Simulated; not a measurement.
# Ge12N15: results and run times by method

The system is a supercell of composition Ge12N15 with a charge of +1 per cell. A run at the HSE06 level (27 atoms, 1×1×1 shifted k mesh) needed 13 s, on 8 threads of an Intel Xeon Platinum 8375C (Ice Lake), building on an earlier run.

Cell: 27 atoms, edges of 8.131, 8.131 and 6.229 Å, angles of 90°, 90° and 120°, 13.21 Å³ per atom. Single points with forces, run with an electronic-structure code. Settings: a 1×1×1 shifted k mesh; no spin polarisation. Each run used 8 threads of an Intel Xeon Platinum 8375C (Ice Lake).
- LDA (plane waves to 420 eV with PAW (an earlier set)): 1.7 s; gap 2.00 eV, largest force 0.508 eV/Å
- PBE (plane waves to 550 eV with PAW (an earlier set)): 2.2 s; gap 2.06 eV, largest force 0.014 eV/Å
- HSE06 (plane waves to 420 eV with PAW (an earlier set); started from an earlier run; also populations and analysis of states): 13 s; gap 3.23 eV, largest force 0.600 eV/Å

No ratio to PBE is drawn for HSE06, since the runs differ in settings. From LDA to HSE06 the gap goes from 2.00 to 3.23 eV. At one k point in this cell, the results of HSE06 may be off.

The HSE06 run was launched with `dft run input.yaml --threads 8 --pin off --max-ram 18841MiB --backend cpu --events-out ev --progress --plain --runs-dir out`.

Times are wall-clock times, each measured once on a shared host, where other jobs can slow it. The times of the program are those of a development build of December 2026. Gaps lie between the cell's highest filled and lowest empty level on the k mesh. The 1×1×1 mesh is coarse, and a denser one would cost more. The results hold for the settings shown, and need not be converged.
